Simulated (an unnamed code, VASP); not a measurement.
# Sn25O48: PBEsol and HSE06

The system is a supercell of composition Sn25O48 with a charge of +4 per cell. A run at the HSE06 level (73 atoms, 1×1×1 shifted k mesh) took 17 s in the unnamed code, on one NVIDIA GB200 GPU and 8 threads of an Arm Neoverse V2.

Cell: 73 atoms, edges of 9.538, 9.538 and 9.636 Å, angles of 90°, 12.01 Å³ per atom. Single point with forces, populations and analysis of states, run with the unnamed code. Settings: plane waves to 420 eV with PAW; a 1×1×1 shifted k mesh; no spin polarisation; symmetry off. HSE06 took 17 s on one NVIDIA GB200 GPU and 8 threads of an Arm Neoverse V2. Result: gap 3.72 eV, largest force 0.502 eV/Å.

The forces show that the atoms are well away from equilibrium.

The cell is the same as above. Single point with forces and stress, computed with VASP 6.6.1. Settings: plane waves to 520 eV with PAW (O, Sn_d); a 1×1×1 shifted k mesh; no spin polarisation; symmetry off. Result: largest force 0.056 eV/Å.

The HSE06 run was launched with `dft run in.yaml --threads 8 --pin off --max-ram 118750MiB --runs-dir r --events-out ev --progress --plain --backend cuda --devices 0, --max-vram 170GiB`.

Times are wall-clock times, each measured once on a shared host, where other jobs can slow it. Other jobs may have used the GPU too. The unnamed code was a development build of December 2026, and later builds may differ in speed. Gaps lie between the cell's highest filled and lowest empty level on the k mesh. The results hold for the settings shown, and need not be converged.
